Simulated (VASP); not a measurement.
# GePbO3 (Pm-3m) in VASP: elastic constants with r2SCAN

Aim: the elastic constants of GePbO3 with r2SCAN.

Everything below comes from runs of VASP 6.6.1. Logs are shortened: lines on timing, memory, paths and dates and some standing lists are left out, and cuts for length are marked.

## 1. The cell of the first run

Symmetry: Pm-3m, No. 221, cubic system. The conventional cell has a = 3.888 Å, b = 3.888 Å, c = 3.888 Å, α = 90.00°, β = 90.00°, γ = 90.00°. Ge (site symmetry m-3m) has 6 O at 1.94 Å within 2.6 Å. Pb (site symmetry m-3m) has 12 O at 2.75 Å and 8 Ge at 3.37 Å within 3.6 Å. O (site symmetry 4/mmm) has 2 Ge at 1.94 Å within 2.6 Å.

## 2. Elastic constants, r2SCAN

File INCAR:

```
SYSTEM = GePbO3
  ALGO = Normal
  EDIFF = 1E-8
  ENCUT = 600
  IBRION = 6
  ISIF = 3
  ISMEAR = -1
  KPAR = 4
  LASPH = .TRUE.
  LCHARG = .TRUE.
  LMIXTAU = .TRUE.
  LREAL = .FALSE.
  LWAVE = .FALSE.
  METAGGA = R2SCAN
  NELM = 80
  NFREE = 2
  NSW = 1
  POTIM = 0.015
  PREC = Accurate
  SIGMA = 0.1
```

File KPOINTS:

```
k-points
0
G
  6 6 6
  0 0 0
```

File POSCAR:

```
GePbO3
1.0
    3.8884370000      0.0000000000      0.0000000000
    0.0000000000      3.8884370000      0.0000000000
    0.0000000000      0.0000000000      3.8884370000
Ge Pb O
1 1 3
Direct
    0.5000000000      0.5000000000      0.5000000000
    0.0000000000      0.0000000000      0.0000000000
    0.0000000000      0.5000000000      0.5000000000
    0.5000000000      0.0000000000      0.5000000000
    0.5000000000      0.5000000000      0.0000000000
```

Potentials or basis: VASP PAW PBE potentials, release 64 (Ge_d, Pb_d, O).

Command:

```console
> cat potpaw_PBE.64/Ge_d/POTCAR potpaw_PBE.64/Pb_d/POTCAR potpaw_PBE.64/O/POTCAR > POTCAR
> mpirun -np 4 vasp_std > vasp.out
```

OUTCAR:

```text
SYSTEM = GePbO3
   EDIFF = 1E-8
   ENCUT = 600
   IBRION = 6
   ISIF = 3
   ISMEAR = -1
   LASPH = .TRUE.
   LREAL = .FALSE.
   METAGGA = R2SCAN
   NELM = 80
   NFREE = 2
   NSW = 1
   POTIM = 0.015
   PREC = Accurate

 ion  position               nearest neighbor table
   1  0.500  0.500  0.500-   3 1.94   4 1.94   5 1.94   5 1.94   4 1.94   3 1.94   2 3.37   2 3.37
                             2 3.37   2 3.37   2 3.37   2 3.37   2 3.37   2 3.37
   2  0.000  0.000  0.000-   3 2.75   4 2.75   5 2.75   3 2.75   4 2.75   3 2.75   5 2.75   3 2.75
                             4 2.75   5 2.75   4 2.75   5 2.75   1 3.37   1 3.37   1 3.37   1 3.37
   3  0.000  0.500  0.500-   1 1.94   1 1.94   2 2.75   2 2.75   2 2.75   2 2.75
   4  0.500  0.000  0.500-   1 1.94   1 1.94   2 2.75   2 2.75   2 2.75   2 2.75
   5  0.500  0.500  0.000-   1 1.94   1 1.94   2 2.75   2 2.75   2 2.75   2 2.75

  LATTYP: Found a simple cubic cell.
 ALAT       =     3.8884370000

  Lattice vectors:

 A1 = (   3.8884370000,   0.0000000000,   0.0000000000)
 A2 = (   0.0000000000,   3.8884370000,   0.0000000000)
 A3 = (   0.0000000000,   0.0000000000,   3.8884370000)

Analysis of symmetry for initial positions (statically):
=====================================================================
 Subroutine PRICEL returns:
 Original cell was already a primitive cell.

 Routine SETGRP: Setting up the symmetry group for a
 simple cubic supercell.

 Subroutine GETGRP returns: Found 48 space group operations
 (whereof 48 operations were pure point group operations)
 out of a pool of 48 trial point group operations.

The static configuration has the point symmetry O_h .

Analysis of symmetry for dynamics (positions and initial velocities):
=====================================================================
 Subroutine PRICEL returns:
 Original cell was already a primitive cell.

 Routine SETGRP: Setting up the symmetry group for a
 simple cubic supercell.
[... 1092 lines left out ...]

  FORCE on cell =-STRESS in cart. coord.  units (eV):
  Direction    XX          YY          ZZ          XY          YZ          ZX
  --------------------------------------------------------------------------------------
  -------------------------------------------------------------------------------------
  Total       -2.1755477     -2.1752698     -2.1757915      0.0000000      0.0000000      0.0000000
  in kB      -59.2862519    -59.2786774    -59.2928962      0.0000000      0.0000000      0.0000000
  external PRESSURE =     -59.2859418 kB  Pullay stress =       0.0000000 kB
[... 20 lines left out ...]
  FREE ENERGIE OF THE ION-ELECTRON SYSTEM (eV)
  ---------------------------------------------------
  free  energy   TOTEN  =       -95.5099643521 eV

  energy  without entropy=      -95.5055651599  energy(sigma->0) =      -95.50776476

 INTERNAL STRAIN TENSORS FROM STRAINED CELLS
 ============================================

 INTERNAL STRAIN TENSOR FOR ION    1 for displacements in x,y,z  (eV/Angst):
          X           Y           Z          XY          YZ          ZX
  --------------------------------------------------------------------------------
  x     0.00000     0.00000     0.00000     0.00000     0.00000     0.00000
  y     0.00000     0.00000     0.00000     0.00000     0.00000     0.00000
  z     0.00000     0.00000     0.00000     0.00000     0.00000     0.00000

 INTERNAL STRAIN TENSORS FROM DISPLACED ATOMS
 ============================================

 INTERNAL STRAIN TENSOR FOR ION    1 for displacements in x,y,z  (eV/Angst):
          X           Y           Z          XY          YZ          ZX
  --------------------------------------------------------------------------------
  x     0.00000     0.00000     0.00000     0.00000     0.00000     0.00000
  y     0.00000     0.00000     0.00000     0.00000     0.00000     0.00000
  z     0.00000     0.00000     0.00000     0.00000     0.00000     0.00000

 INTERNAL STRAIN TENSOR FOR ION    5 for displacements in x,y,z  (eV/Angst):
          X           Y           Z          XY          YZ          ZX
  --------------------------------------------------------------------------------
  x     0.00000     0.00000     0.00000     0.00000     0.00000     0.00000
  y     0.00000     0.00000     0.00000     0.00000     0.00000     0.00000
  z     0.00000     0.00000     0.00000     0.00000     0.00000     0.00000

 Eigenvectors and eigenvalues of the dynamical matrix
 ----------------------------------------------------

   1 f  =   15.669240 THz    98.452742 2PiTHz  522.669602 cm-1    64.802742 meV
             X         Y         Z           dx          dy          dz
      1.944219  1.944219  1.944219    -0.129981    0.000111    0.000000
      0.000000  0.000000  0.000000    -0.021113    0.000018   -0.000000
      0.000000  1.944219  1.944219     0.907331    0.000242    0.000000
      1.944219  0.000000  1.944219    -0.282319   -0.000778   -0.000000
      1.944219  1.944219  0.000000    -0.282319    0.000242    0.000000
[... 105 lines left out ...]
  15 f/i=    0.624288 THz     3.922518 2PiTHz   20.824011 cm-1     2.581847 meV
             X         Y         Z           dx          dy          dz
      1.944219  1.944219  1.944219     0.168728   -0.099058    0.000610
      0.000000  0.000000  0.000000     0.823663   -0.483558    0.002976
      0.000000  1.944219  1.944219    -0.039267    0.077929   -0.000480
      1.944219  0.000000  1.944219    -0.132740    0.023053   -0.000480
      1.944219  1.944219  0.000000    -0.132740    0.077929   -0.000142

--------------------------------------------------------------------------------------------------------

 ELASTIC MODULI CONTR FROM IONIC RELAXATION (kBar)
 Direction    XX          YY          ZZ          XY          YZ          ZX
 --------------------------------------------------------------------------------
 XX           0.0000      0.0000      0.0000      0.0000      0.0000      0.0000
 YY           0.0000      0.0000      0.0000      0.0000      0.0000      0.0000
 ZZ           0.0000      0.0000      0.0000      0.0000      0.0000      0.0000
 XY           0.0000      0.0000      0.0000      0.0000      0.0000      0.0000
 YZ           0.0000      0.0000      0.0000      0.0000      0.0000      0.0000
 ZX           0.0000      0.0000      0.0000      0.0000      0.0000      0.0000
 --------------------------------------------------------------------------------

 TOTAL ELASTIC MODULI (kBar)
 Direction    XX          YY          ZZ          XY          YZ          ZX
 --------------------------------------------------------------------------------
 XX        2556.0234   1222.8070   1222.8070     -0.0000      0.0000     -0.0000
 YY        1222.8070   2556.0234   1222.8070      0.0000     -0.0000      0.0000
 ZZ        1222.8070   1222.8070   2556.0234      0.0000      0.0000     -0.0000
 XY          -0.0000      0.0000      0.0000   1421.5915      0.0000      0.0000
 YZ           0.0000     -0.0000      0.0000      0.0000   1421.5915      0.0000
 ZX          -0.0000      0.0000     -0.0000      0.0000      0.0000   1421.5915
 --------------------------------------------------------------------------------
```

Run time: 14 min. Hardware: 4 MPI ranks of AMD EPYC 9R45 (Zen 5), shared host; peak memory 0.4 GiB.

Results:

| Property | Result |
| --- | --- |
| Elastic constants C11, C12, C44 | 250, 116, 142 GPa |
| Voigt bulk modulus | 161 GPa |
| Highest phonon frequency at Γ, LO-TO splitting left out | 523 cm⁻¹ |
| Most unstable mode | 21i cm⁻¹ |

Phonon frequencies in cm⁻¹ (negative: imaginary):
```csv
q point,frequencies
"(0.000, 0.000, 0.000)",-21 -21 -21 17 17 17 187 187 187 277 277 277 523 523 523
```

Elastic tensor in Voigt notation (GPa, in the Cartesian axes of the cell as first typed):
```
250 116 116   0   0   0
116 250 116   0   0   0
116 116 250   0   0   0
  0   0   0 142   0   0
  0   0   0   0 142   0
  0   0   0   0   0 142
```

Clamped-ion elastic tensor (GPa):
```
250 116 116   0   0   0
116 250 116   0   0   0
116 116 250   0   0   0
  0   0   0 142   0   0
  0   0   0   0 142   0
  0   0   0   0   0 142
```

On the elastic constants: the cell is under a tension of 5.9 GPa (a pressure of −5.9 GPa), the mean of the first three numbers on OUTCAR's first "in kB" line. That line isn't among those quoted here. VASP's IBRION = 6 tables leave the pressure out of the nine constants of the upper-left block (C11, C12, …, C33). This is a convention, and it matters only for a stressed cell: the moduli and the test of stability need the slopes of stress against strain, which include it. So 5.9 GPa was taken from those nine, and the others, such as C44, are unchanged. That makes C11 250 GPa in place of 256, and the Voigt bulk modulus 161 GPa in place of 167. The table in the OUTCAR excerpt is as VASP printed it.

Caveat: the cell is under stress, which shifts elastic constants; some modes are imaginary; the PAW data sets were made with another functional, which shifts forces and pressure a little; spin-orbit coupling is left out, which moves the levels of the heavy elements.
